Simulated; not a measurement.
# What PBE and CCSD(T) cost for C3H14BNSi2

C3H14BNSi2 has 21 atoms, and is taken here with a charge of +1 and with spin multiplicity 2. A run at the CCSD(T)/def2-TZVPP level (435 basis functions) needed 3.5 min, on one NVIDIA H100 GPU and 4 threads of an AMD EPYC 7R13 (Zen 3).

Neighbour distances include: Si–N 1.76 Å, Si–C 1.86 to 1.87 Å, B–N 1.41 Å, Si–H 1.48 to 1.49 Å. Single points, run with an electronic-structure code. Settings: unrestricted. Hardware for each run: one NVIDIA H100 GPU and 4 threads of an AMD EPYC 7R13 (Zen 3).

| Method | Basis | Energy (hartree) | Correlation energy (hartree) | Wall time | Notes |
| --- | --- | --- | --- | --- | --- |
| PBE-D4 | def2-TZVPP (435 functions) | −780.61411 | – | 12 s |  |
| r²SCAN-D4 | def2-TZVPP (435 functions) | −781.02126 | – | 13 s |  |
| B3LYP-D4 | def2-TZVPP (435 functions) | −781.27906 | – | 10 s |  |
| PBE0-D4 | def2-TZVPP (435 functions) | −780.70079 | – | 9.0 s |  |
| ωB97M-V | def2-TZVPP (435 functions) | −781.01496 | – | 18 s |  |
| B2PLYP | def2-TZVPP (435 functions) | −780.74665 | – | 12 s | 15 frozen orbitals |
| MP2 | def2-QZVPP (845 functions) | −779.78475 | −1.11131 | 45 s | 15 frozen orbitals |
| CCSD(T) | def2-TZVPP (435 functions) | −779.83601 | −1.19114 | 3.5 min | 15 frozen orbitals |

No ratio to PBE-D4/def2-TZVPP is drawn for the higher levels, because of different settings or searches for a lower state.

The CCSD(T)/def2-TZVPP run was launched with `dft run in.yaml --threads 4 --pin off --events-out ev --progress --plain --max-ram 66560MiB --backend cuda --devices 0, --max-vram 37GiB`.

Each time is the wall time of a single run on a host shared with other jobs, which makes it rough. Other jobs may have used the GPU too. The program was a development build of December 2026, and later builds may differ in speed. Unless noted, its times include a search for a lower state from other starts. Results belong to these settings; their convergence is not shown here.
